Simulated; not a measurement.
What PBE and HSE06 cost for W24SbS47

The system is a supercell of composition W24SbS47. A run at the HSE06 level (72 atoms, 1×1×1 shifted k mesh) finished in 77 s, on one NVIDIA H100 GPU and 4 threads of an AMD EPYC 7R13 (Zen 3), building on an earlier run. Every run below took under five minutes.

Cell: 72 atoms, edges of 10.833, 10.833 and 12.165 Å, angles of 90°, 90° and 120°, 17.17 Å³ per atom. Single points with forces, computed with an electronic-structure code. Settings: spin-polarised; total moment held. Each run used one NVIDIA H100 GPU and 4 threads of an AMD EPYC 7R13 (Zen 3).

Method  Basis                         k mesh         Gap (eV)  Largest force (eV/Å)  Net moment (μB)  Wall time  Notes
PBE     PAW (an earlier set), 420 eV  2×2×2 shifted  none      0.361                 1.00             20 s       started from an earlier run; also populations, field gradients and analysis of states
r²SCAN  PAW (an earlier set), 500 eV  2×2×2 shifted  none      0.717                 1.00             18 s
HSE06   PAW (an earlier set), 420 eV  1×1×1 shifted  –         0.528                 –                77 s       started from an earlier run; also populations, field gradients and analysis of states

No ratio to PBE is drawn for r²SCAN or HSE06, since the runs differ in settings. At one k point in this cell, the results of HSE06 may be off.

Times are wall-clock times, each measured once on a host shared with other jobs, which makes it rough. Other jobs may have used the GPU too. The times of the program are those of a development build of December 2026. With spin, its times can include a search for a lower state. The results hold for the settings shown, and need not be converged.
